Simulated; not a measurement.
# Timings for C4H7NO2Si: r²SCAN, CCSD(T) and more

C4H7NO2Si (SMILES COc1coc([SiH3])n1) has 15 atoms, and is taken here as neutral and with spin multiplicity 1. A run at the CCSD(T)/def2-SVP level (151 basis functions) finished in 1.9 min, on 2 threads of an Intel Xeon at 2.5 GHz (Skylake/Cascade Lake). Every run below took under five minutes.

Neighbour distances include: Si–C 1.88 Å, C–O 1.33 to 1.41 Å, C–N 1.31 to 1.36 Å, C–C 1.37 Å. Single points, computed with an electronic-structure code. Each one ran with 2 threads of an Intel Xeon at 2.5 GHz (Skylake/Cascade Lake).
- MP2 (def2-TZVPP, 357 functions; 12 frozen orbitals): 48 s; energy −650.18964 hartree, correlation energy −1.42607 hartree
- CCSD(T) (def2-SVP, 151 functions; 12 frozen orbitals): 1.9 min; energy −649.48976 hartree, correlation energy −1.24565 hartree

No cost ratio is given, since the runs differ in settings.

Another geometry was used too. Neighbour distances include: Si–C 1.87 Å, C–O 1.34 to 1.42 Å, C–N 1.30 to 1.36 Å, C–C 1.37 Å. Single point, computed with an electronic-structure code. Settings: def2-SVP (151 functions); no search from other starts. r²SCAN-D4 took 5.1 s on 2 threads of an Intel Xeon at 2.5 GHz (Skylake/Cascade Lake). Result: energy −650.71012 hartree, HOMO–LUMO gap 4.17 eV.

The CCSD(T)/def2-SVP run was launched with `dft run input.yaml --threads 2 --pin off --max-ram 5220MiB --events-out events.jsonl --progress --plain --runs-dir runs`.

Each time is the wall time of a single run on a host shared with other jobs, which makes it rough. The program was a development build of December 2026, and later builds may differ in speed. Unless noted, its times include a search for a lower state from other starts. The results hold for the settings shown, and need not be converged.
